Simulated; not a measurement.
# C2H7AlS2 at 2 levels of theory: results, times and hardware

C2H7AlS2 has 12 atoms, and is taken here as neutral and with spin multiplicity 3, which need not be its ground state. A run at the B2PLYP/6-31++G** level (144 basis functions) took 12 s, on 4 threads of an Arm Neoverse V2.

Neighbour distances include: Al–S 2.37 Å, C–S 1.86 to 1.87 Å, Al–C 1.86 Å, C–C 1.62 Å. The geometry need not be a minimum. Single point with forces, computed with an electronic-structure code. Settings: aug-cc-pVDZ (190 functions); unrestricted. ωB97 took 59 s on 4 threads of an Arm Neoverse V2. Result: energy −1118.99506 hartree, dipole 1.48 D.

Another geometry was used too. Neighbour distances include: Al–S 2.64 Å, C–S 1.66 to 2.05 Å, Al–C 2.14 Å, C–C 1.45 Å. The geometry need not be a minimum. Single point, computed with an electronic-structure code. Settings: 6-31++G** (144 functions); unrestricted. B2PLYP (17 frozen orbitals) took 12 s on 4 threads of an Arm Neoverse V2. Result: energy −1118.49869 hartree.

The B2PLYP/6-31++G** run was launched with `dft run in.yaml --threads 4 --pin off --events-out ev --progress --plain --max-ram 10444MiB`.

Times are wall-clock times, each measured once on a host shared with other jobs, which makes it rough. The times of the program are those of a development build of December 2026. Unless noted, its times include a search for a lower state from other starts. The results hold for the settings shown, and need not be converged.
